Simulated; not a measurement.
# How long does CCSD(T) take for C2H5FOSe?

C2H5FOSe (SMILES OC[Se]CF) has 10 atoms, and is taken here as neutral and with spin multiplicity 1. A run at the CCSD(T)/def2-TZVPP level (242 basis functions) took 2.5 min, on 4 threads of an Intel Xeon Platinum 8259CL (Cascade Lake). Every run below took under five minutes.

Neighbour distances include: C–Se 1.93 to 1.96 Å, C–F 1.37 Å, C–O 1.39 Å, O–H 0.96 Å. Single points, run with an electronic-structure code. Hardware for each run: 4 threads of an Intel Xeon Platinum 8259CL (Cascade Lake).

| Method | Basis | Energy (hartree) | Correlation energy (hartree) | HOMO–LUMO gap (eV) | Dipole (D) | Wall time | Notes |
| --- | --- | --- | --- | --- | --- | --- | --- |
| PBE-D4 | def2-TZVPP (242 functions) | −2655.30221 | – | 4.86 | 1.80 | 2.5 s | also forces |
| r²SCAN-D4 | def2-TZVPP (242 functions) | −2655.79693 | – | 5.39 | 1.85 | 4.0 s | also forces |
| B3LYP-D4 | def2-TZVPP (242 functions) | −2655.98302 | – | 6.42 | 1.91 | 4.5 s | also forces |
| PBE0-D4 | def2-TZVPP (242 functions) | −2655.38442 | – | 6.93 | – | 3.0 s |  |
| ωB97X-V | def2-TZVPP (242 functions) | −2655.62920 | – | 11.32 | – | 7.5 s |  |
| B2PLYP | def2-TZVPP (242 functions) | −2655.37804 | – | – | – | 6.0 s | 13 frozen orbitals |
| MP2 | def2-QZVPP (467 functions) | −2654.41136 | −1.47845 | – | – | 25 s | 13 frozen orbitals |
| CCSD(T) | def2-TZVPP (242 functions) | −2654.04953 | −1.17556 | – | – | 2.5 min | 13 frozen orbitals |

On like hardware and at like settings, r²SCAN-D4/def2-TZVPP took about 1.6 times as long as PBE-D4/def2-TZVPP, and B3LYP-D4/def2-TZVPP about 1.8 times. No ratio to PBE-D4/def2-TZVPP is drawn for the other higher levels, since the runs differ in settings.

The CCSD(T)/def2-TZVPP run was launched with `dft run in.yaml --threads 4 --pin off --events-out ev --progress --plain --max-ram 10444MiB`.

Each time is the wall time of a single run on a shared host, where other jobs can slow it. The times of the program are those of a development build of December 2026. Unless noted, its times include a search for a lower state from other starts. The results hold for the settings shown, and need not be converged.
